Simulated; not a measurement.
# Timings for BaZnO2: PBE, HSE06 and more

The system is a periodic cell of composition BaZnO2. A run at the HSE06 level (4 atoms, 6×6×6 k mesh) needed 2.6 min, on 4 threads of an Arm Neoverse V1. Every run below took under five minutes.

Cell: 4 atoms, edges of 5.949, 5.970 and 5.959 Å, angles of 34.4°, 33.3° and 33.8°, 14.61 Å³ per atom. Single points with forces, stress and bands on a path, run with an electronic-structure code. Settings: no spin polarisation. Each one ran with 4 threads of an Arm Neoverse V1.

| Method | Basis | k mesh | Gap (eV) | Pressure (GPa) | Largest force (eV/Å) | Wall time | Notes |
| --- | --- | --- | --- | --- | --- | --- | --- |
| PBE | PAW, 420 eV | 8×8×8 | 2.03 | 3.3 | 0.164 | 6.2 s |  |
| r²SCAN | PAW, 500 eV | 8×8×8 | 2.64 | 0.3 | 0.000 | 17 s | also fields on a grid |
| HSE06 | PAW, 420 eV | 6×6×6 | 3.51 | 0.0 | 0.180 | 2.6 min |  |

No ratio to PBE is drawn for r²SCAN or HSE06, since the runs differ in settings.

The HSE06 run was launched with `dft run input.yaml --threads 4 --pin off --max-ram 3686MiB --backend cpu --events-out ev --progress --plain --runs-dir out`.

Each time is the wall time of a single run on a host shared with other jobs, which makes it rough. The times of the program are those of a development build of December 2026. Gaps are read on the k mesh, which can miss the band edges. The results hold for the settings shown, and need not be converged.
